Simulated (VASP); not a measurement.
# What PBE and r²SCAN cost for La

The system is a crystal of composition La. A relaxation of cell and atoms at the r²SCAN level (2 atoms, 6×6×6 k mesh) finished in 11 min in VASP, with 1 MPI rank on an Intel Xeon.

Starting cell: 2 atoms, space group Fd-3m, edges of 5.162 Å, angles of 60°, 48.63 Å³ per atom. Relaxations of cell and atoms, run with VASP 6.6.1. Settings: no spin polarisation.

| Method | Basis | k mesh | Relaxed volume (Å³/atom) | Gap (eV) | Wall time | Hardware |
| --- | --- | --- | --- | --- | --- | --- |
| PBE | PAW (La), 500 eV | 5×5×5 | 37.19 | none | 64 s | 1 MPI rank, Intel Xeon 6975P-C (Granite Rapids) |
| r²SCAN | PAW (La), 550 eV | 6×6×6 | 36.83 | none | 11 min | 1 MPI rank, Intel Xeon |

No ratio is drawn from the two times, since the runs differ in hardware and settings. The time of r²SCAN includes a first relaxation with PBE, which took 2.7 min.

Each step of the r²SCAN run was launched with `mpirun -np 1 vasp_std > vasp.out`.

Each time is the wall time of a single run on a host shared with other jobs, which makes it rough. Results belong to these settings; their convergence is not shown here.
